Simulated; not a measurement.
Timings for TiAl2: PBE, RPA@PBE and more

TiAl2 has 3 atoms, and is taken here as neutral and with spin multiplicity 5, which need not be its ground state. A run at the RPA@PBE/def2-TZVP level (119 basis functions) took 4.1 s, on 4 threads of an Arm Neoverse V1, building on an earlier run. Every run below took under a minute.

Neighbour distances: Ti–Al 2.68 Å, Al–Al 2.60 Å. Single points, run with an electronic-structure code. Settings: def2-TZVP (119 functions); unrestricted; no search from other starts; started from an earlier run. Each one ran with 4 threads of an Arm Neoverse V1.

Method      Energy (hartree)  Correlation energy (hartree)  Wall time  Notes
BLYP-D4     −1334.26614       –                             4.7 s
PBE-D4      −1333.73684       –                             4.7 s
r²SCAN-D4   −1334.12841       –                             14 s
BHLYP-D4    −1334.18599       –                             8.0 s
HSE06-D4    −1333.77095       –                             7.0 s
r²SCAN0-D4  −1334.09320       –                             17 s
PBE-QIDH    −1333.45114       –                             7.0 s      15 frozen orbitals
MP2         −1332.54389       −0.34777                      1.9 s      15 frozen orbitals
RPA@PBE     −1332.84441       −0.75137                      4.1 s      15 frozen orbitals

No ratio to PBE-D4 is drawn for the higher levels, because of a start from an earlier run. ⟨S²⟩ of the unrestricted determinant reaches 6.79, against 6.00 for a pure spin state.

The RPA@PBE run was launched with:
    dft run in.yaml --threads 4 --pin off --events-out ev --progress --plain --max-ram 3916MiB

Times are wall-clock times, each measured once on a host shared with other jobs, which makes it rough. The times of the program are those of a development build of December 2026. Results belong to these settings; their convergence is not shown here.
